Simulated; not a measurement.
# The cost of calculations on SrAg2Si2

The system is a crystal of composition SrAg2Si2. A run at the r²SCAN level (5 atoms, 8×8×6 k mesh) took 6.4 s, on 1 thread of an AMD EPYC 9R45 (Zen 5). Every run below took under a minute.

Cell: 5 atoms, space group P4/mmm, edges of 4.370, 4.370 and 5.386 Å, angles of 90°, 20.57 Å³ per atom. Single points with forces and stress, run with an electronic-structure code. Settings: an 8×8×6 k mesh; no spin polarisation. Each run used 1 thread of an AMD EPYC 9R45 (Zen 5).
- PBE (plane waves to 420 eV with PAW; also bands on a path, DOS, Bader charges, populations and fields on a grid): 29 s; no gap, pressure 0.0 GPa, largest force 0.002 eV/Å
- r²SCAN (plane waves to 500 eV with PAW): 6.4 s; no gap, pressure −1.3 GPa, largest force 0.077 eV/Å

No cost ratio is given, since the runs differ in settings.

The r²SCAN run was launched with `dft run input.yaml --threads 1 --pin off --max-ram 2560MiB --backend cpu --events-out ev --progress --plain --runs-dir out`.

Each time is the wall time of a single run on a host shared with other jobs, which makes it rough. The times of the program are those of a development build of December 2026. The results hold for the settings shown, and need not be converged.
